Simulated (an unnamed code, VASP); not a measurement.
What r²SCAN cost for LiPb2N3

The system is a crystal of composition LiPb2N3. A relaxation of cell and atoms at the r²SCAN+rVV10 level (6 atoms, 6×6×6 k mesh) finished in 1.7 min in the unnamed code, on 2 threads of an Arm Neoverse V1.

Starting cell: 6 atoms, space group Cmmm, edges of 7.161, 7.161 and 3.642 Å, angles of 90°, 90° and 144.9°, 17.88 Å³ per atom. Relaxation of cell and atoms, computed with the unnamed code. Further output: fields on a grid. Settings: plane waves to 500 eV with PAW; a 6×6×6 k mesh; no spin polarisation. r²SCAN+rVV10 took 1.7 min on 2 threads of an Arm Neoverse V1. Result: relaxed volume 17.72 Å³/atom, no gap.

The cell is the same as at the start above. Single point with forces, stress and fields on a grid, computed with VASP 6.6.1. Settings: plane waves to 750 eV with PAW (Li_sv, N, Pb_d); a 6×6×6 k mesh; no spin polarisation; PBEsol. Result: no gap, pressure 0.0 GPa, largest force 0.008 eV/Å.

The r²SCAN+rVV10 run was launched with:
    dft run input.yaml --threads 2 --pin off --max-ram 2211MiB --backend cpu --events-out ev --progress --plain --runs-dir out

Each time is the wall time of a single run on a host shared with other jobs, which makes it rough. The times of the unnamed code are those of a development build of December 2026. Results belong to these settings; their convergence is not shown here.
